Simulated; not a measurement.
# NaCu3Te2: results and run times by method

The system is a crystal of composition NaCu3Te2. A run at the HSE06 level (6 atoms, 4×4×4 k mesh) took 1.7 min, on 4 threads of an Arm Neoverse N1. Every run below took under five minutes.

Cell: 6 atoms, space group R-3m, edges of 8.290 Å, angles of 29.7°, 20.63 Å³ per atom. Single points with forces and stress, computed with an electronic-structure code. Settings: no spin polarisation.
- PBE (plane waves to 420 eV with PAW; 6×6×6 mesh; also fields on a grid): 11 s on 4 threads of an Arm Neoverse N1; gap 0.15 eV, pressure 1.8 GPa, largest force 0.178 eV/Å
- r²SCAN (plane waves to 500 eV with PAW; 6×6×6 mesh): 17 s on 2 threads of an Arm Neoverse V1; gap 0.62 eV, pressure 0.0 GPa, largest force 0.002 eV/Å
- HSE06 (plane waves to 420 eV with PAW; 4×4×4 mesh; also fields on a grid): 1.7 min on 4 threads of an Arm Neoverse N1; gap 1.06 eV, pressure 1.5 GPa, largest force 0.144 eV/Å
- PBE0 (plane waves to 420 eV with PAW; 4×4×4 mesh; also bands on a path): 2.4 min on 4 threads of an Arm Neoverse V1; gap 1.71 eV, pressure 1.4 GPa, largest force 0.139 eV/Å

No ratio to PBE is drawn for r²SCAN, HSE06 or PBE0, since the runs differ in hardware or settings.

Starting cell: 6 atoms, space group R-3m, edges of 8.381 Å, angles of 29.6°, 21.25 Å³ per atom. Relaxations of cell and atoms, computed with an electronic-structure code. Settings: a 6×6×6 k mesh; no spin polarisation. Hardware for each run: 4 threads of an Arm Neoverse V1.
- PBEsol (plane waves to 420 eV with PAW): 23 s; relaxed volume 20.14 Å³/atom, gap 0.09 eV
- r²SCAN (plane waves to 500 eV with PAW): 53 s; relaxed volume 20.63 Å³/atom, gap 0.62 eV

No cost ratio is given, since the runs differ in settings.

The HSE06 run was launched with `dft run input.yaml --threads 4 --pin off --max-ram 4608MiB --backend cpu --events-out ev --progress --plain --runs-dir out`.

Each time is the wall time of a single run on a host shared with other jobs, which makes it rough. The times of the program are those of a development build of December 2026. Gaps are read on the k mesh, which can miss the band edges. The results hold for the settings shown, and need not be converged.
